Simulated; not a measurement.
# C2H6AlFSi: results and run times by method

C2H6AlFSi (SMILES CC=[SiH][AlH][F]) has 11 atoms, and is taken here as neutral and with spin multiplicity 1. A run at the r²SCAN-D4/def2-SVP level (108 basis functions) took 2.3 s, on 2 threads of an Arm Neoverse V2. Every run below took under ten seconds.

Neighbour distances include: Al–Si 2.39 Å, Al–F 1.65 Å, Si–C 1.77 Å, C–C 1.49 Å. Single points, computed with an electronic-structure code. Hardware for each run: 2 threads of an Arm Neoverse V2.

| Method | Basis | Energy (hartree) | Wall time | Notes |
| --- | --- | --- | --- | --- |
| r²SCAN-D4 | def2-SVP (108 functions) | −711.14849 | 2.3 s | no search from other starts |
| HF | STO-3G (39 functions) | −700.90046 | 0.16 s |  |

No ratio is drawn from the two times, since the runs differ in settings.

The r²SCAN-D4/def2-SVP run was launched with `dft run input.yaml --threads 2 --pin off --max-ram 4350MiB --events-out events.jsonl --progress --plain --runs-dir runs`.

Times are wall-clock times, each measured once on a shared host, where other jobs can slow it. The program was a development build of December 2026, and later builds may differ in speed. Unless noted, its times include a search for a lower state from other starts. Results belong to these settings; their convergence is not shown here.
